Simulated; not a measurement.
# What PBE and RPA@PBE cost for Sn4O5

Sn4O5 has 9 atoms, and is taken here as neutral and with spin multiplicity 1. A run at the RPA@PBE/def2-SVP level (174 basis functions) needed 7.5 s, on 4 threads of an AMD EPYC 7B13 (Zen 3), building on an earlier run.

Neighbour distances: Sn–Sn 3.28 to 3.43 Å, Sn–O 2.14 to 2.35 Å, O–O 1.49 Å. Single points, computed with an electronic-structure code. Settings: no search from other starts. Hardware for each run: 4 threads of an AMD EPYC 7B13 (Zen 3).

| Method | Basis | Energy (hartree) | Correlation energy (hartree) | HOMO–LUMO gap (eV) | Wall time | Notes |
| --- | --- | --- | --- | --- | --- | --- |
| PBE-D4 | def2-SVP (174 functions) | −1232.89282 | – | 3.10 | 2.3 s | core potential; started from an earlier run |
| r²SCAN-D4 | def2-TZVP (355 functions) | −1233.89001 | – | 3.58 | 12 s | core potential; started from an earlier run |
| HF | STO-3G (133 functions) | −24222.61357 | – | 10.57 | 4.8 s |  |
| HSE06-D4 | def2-TZVP (355 functions) | −1233.33425 | – | 4.28 | 15 s | core potential; started from an earlier run |
| PBE0-D4 | def2-SVP (174 functions) | −1232.86726 | – | 5.09 | 4.6 s | core potential; started from an earlier run |
| B2PLYP | def2-TZVP (355 functions) | −1232.68040 | – | – | 26 s | 21 frozen orbitals; core potential; started from an earlier run |
| MP2 | def2-SVP (174 functions) | −1228.87441 | −1.33111 | – | 5.5 s | 21 frozen orbitals; core potential; started from an earlier run |
| RPA@PBE | def2-SVP (174 functions) | −1229.39719 | −2.02095 | – | 7.5 s | 21 frozen orbitals; core potential; started from an earlier run |

No ratio to PBE-D4/def2-SVP is drawn for the higher levels, because of different settings or a start from an earlier run.

The RPA@PBE/def2-SVP run was launched with `dft run in.yaml --threads 4 --pin off --events-out ev --progress --plain --max-ram 4787MiB`.

Times are wall-clock times, each measured once on a host shared with other jobs, which makes it rough. The program was a development build of December 2026, and later builds may differ in speed. The results hold for the settings shown, and need not be converged.
